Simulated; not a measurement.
# How long does CCSD(T) take for C5H4OS2?

C5H4OS2 (SMILES O=Cc1cscc1S) has 12 atoms, and is taken here as neutral and with spin multiplicity 1. A run at the CCSD(T)/def2-SVP level (140 basis functions) took 82 s, on 2 threads of an Intel Xeon at 2.5 GHz (Skylake/Cascade Lake). Every run below took under five minutes.

Neighbour distances include: C–S 1.70 to 1.76 Å, C–O 1.22 Å, C–C 1.38 to 1.46 Å, S–H 1.36 Å. Single points, run with an electronic-structure code. Hardware for each run: 2 threads of an Intel Xeon at 2.5 GHz (Skylake/Cascade Lake).

| Method | Basis | Energy (hartree) | Correlation energy (hartree) | Wall time | Notes |
| --- | --- | --- | --- | --- | --- |
| MP2 | def2-TZVPP (326 functions) | −1063.05250 | −1.36772 | 53 s | 16 frozen orbitals |
| CCSD(T) | def2-SVP (140 functions) | −1062.29012 | −1.18863 | 82 s | 16 frozen orbitals |

No ratio is drawn from the two times, since the runs differ in settings.

Another geometry was used too. Neighbour distances include: C–S 1.70 to 1.75 Å, C–O 1.21 Å, C–C 1.36 to 1.45 Å, S–H 1.34 Å. Single point, run with an electronic-structure code. Settings: def2-SVP (140 functions); no search from other starts. r²SCAN-D4 took 6.9 s on 2 threads of an Intel Xeon at 2.5 GHz (Skylake/Cascade Lake). Result: energy −1063.88583 hartree, HOMO–LUMO gap 2.78 eV.

The CCSD(T)/def2-SVP run was launched with `dft run input.yaml --threads 2 --pin off --max-ram 5220MiB --events-out events.jsonl --progress --plain --runs-dir runs`.

Times are wall-clock times, each measured once on a shared host, where other jobs can slow it. The program was a development build of December 2026, and later builds may differ in speed. Unless noted, its times include a search for a lower state from other starts. Results belong to these settings; their convergence is not shown here.
